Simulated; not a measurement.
# The cost of calculations on C5H3FO3

C5H3FO3 (SMILES O=C(O)c1cocc1F) has 12 atoms, and is taken here as neutral and with spin multiplicity 1. A run at the CCSD(T)/def2-SVP level (141 basis functions) took 35 s, on 4 threads of an Arm Neoverse V2. Every run below took under a minute.

Neighbour distances include: C–F 1.31 Å, C–O 1.20 to 1.36 Å, C–C 1.36 to 1.47 Å, O–H 0.97 Å. Single points, computed with an electronic-structure code. Each one ran with 4 threads of an Arm Neoverse V2.

| Method | Basis | Energy (hartree) | Correlation energy (hartree) | Wall time | Notes |
| --- | --- | --- | --- | --- | --- |
| MP2 | def2-TZVPP (321 functions) | −517.00716 | −1.70677 | 8.1 s | 9 frozen orbitals |
| CCSD(T) | def2-SVP (141 functions) | −516.12320 | −1.43451 | 35 s | 9 frozen orbitals |

No cost ratio is given, since the runs differ in settings.

Another geometry was used too. Neighbour distances include: C–F 1.33 Å, C–O 1.20 to 1.35 Å, C–C 1.36 to 1.47 Å, O–H 0.97 Å. Single point, run with an electronic-structure code. Settings: def2-SVP (141 functions); no search from other starts. r²SCAN-D4 took 1.6 s on 4 threads of an Arm Neoverse V2. Result: energy −517.18743 hartree.

The CCSD(T)/def2-SVP run was launched with `dft run input.yaml --threads 4 --pin off --max-ram 7830MiB --events-out events.jsonl --progress --plain --runs-dir runs`.

Times are wall-clock times, each measured once on a host shared with other jobs, which makes it rough. The program was a development build of December 2026, and later builds may differ in speed. Unless noted, its times include a search for a lower state from other starts. Results belong to these settings; their convergence is not shown here.
